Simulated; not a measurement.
# What r²SCAN and CCSD(T) cost for CH5AlNO

CH5AlNO (SMILES C[NH][Al][OH]) has 9 atoms, and is taken here as neutral and with spin multiplicity 2. A run at the CCSD(T)/def2-SVP level (85 basis functions) took 7.8 s, on 2 threads of an Arm Neoverse V2.

Neighbour distances include: Al–O 1.72 Å, Al–N 1.79 Å, C–N 1.46 Å, O–H 0.96 Å. Single points, computed with an electronic-structure code. Settings: unrestricted. Hardware for each run: 2 threads of an Arm Neoverse V2.

| Method | Basis | Energy (hartree) | Correlation energy (hartree) | Dipole (D) | Wall time | Notes |
| --- | --- | --- | --- | --- | --- | --- |
| PBE0 | def2-TZVPD (202 functions) | −413.33209 | – | 1.93 | 7.2 s | also forces |
| MP2 | def2-TZVPP (205 functions) | −412.83349 | −0.68910 | – | 3.6 s | 8 frozen orbitals |
| CCSD(T) | def2-SVP (85 functions) | −412.44304 | −0.59452 | – | 7.8 s | 8 frozen orbitals |

No ratio to PBE0/def2-TZVPD is drawn for MP2/def2-TZVPP or CCSD(T)/def2-SVP, since the runs differ in settings.

Another geometry was used too. Neighbour distances include: Al–O 1.66 Å, Al–N 1.81 Å, C–N 1.46 Å, O–H 0.95 Å. Single point, run with an electronic-structure code. Settings: def2-SVP (85 functions); unrestricted; no search from other starts. r²SCAN-D4 took 1.9 s on 2 threads of an Arm Neoverse V2. Result: energy −413.21751 hartree.

The CCSD(T)/def2-SVP run was launched with `dft run input.yaml --threads 2 --pin off --max-ram 4350MiB --events-out events.jsonl --progress --plain --runs-dir runs`.

Each time is the wall time of a single run on a host shared with other jobs, which makes it rough. The times of the program are those of a development build of December 2026. Unless noted, its times include a search for a lower state from other starts. Results belong to these settings; their convergence is not shown here.
